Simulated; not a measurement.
TlAlO2: results and run times by method

The system is a crystal of composition TlAlO2. A run at the r²SCAN level (8 atoms, 8×8×4 k mesh) took 22 s, on 2 threads of an Arm Neoverse V2. Every run below took under five minutes.

Cell: 8 atoms, space group Pmmn, edges of 2.926, 3.697 and 10.135 Å, angles of 90°, 13.70 Å³ per atom. Single points with forces, stress and bands on a path, run with an electronic-structure code. Settings: an 8×8×4 k mesh; no spin polarisation. Each run used 2 threads of an Arm Neoverse V2.

Method  Basis        Gap (eV)  Pressure (GPa)  Largest force (eV/Å)  Wall time
PBE     PAW, 420 eV  none      4.4             0.238                 9.6 s
r²SCAN  PAW, 500 eV  none      0.0             0.003                 22 s

No cost ratio is given, since the runs differ in settings.

Starting cell: 8 atoms, space group Pmmn, edges of 2.915, 3.712 and 9.946 Å, angles of 90°, 13.45 Å³ per atom. Relaxation of cell and atoms, run with an electronic-structure code. Settings: plane waves to 500 eV with PAW; an 8×6×2 k mesh; no spin polarisation. r²SCAN+rVV10 took 1.8 min on 4 threads of an Arm Neoverse N1. Result: relaxed volume 13.39 Å³/atom, no gap.

The r²SCAN run was launched with:
    dft run input.yaml --threads 2 --pin off --max-ram 3686MiB --backend cpu --events-out ev --progress --plain --runs-dir out

Each time is the wall time of a single run on a shared host, where other jobs can slow it. The times of the program are those of a development build of December 2026. The results hold for the settings shown, and need not be converged.
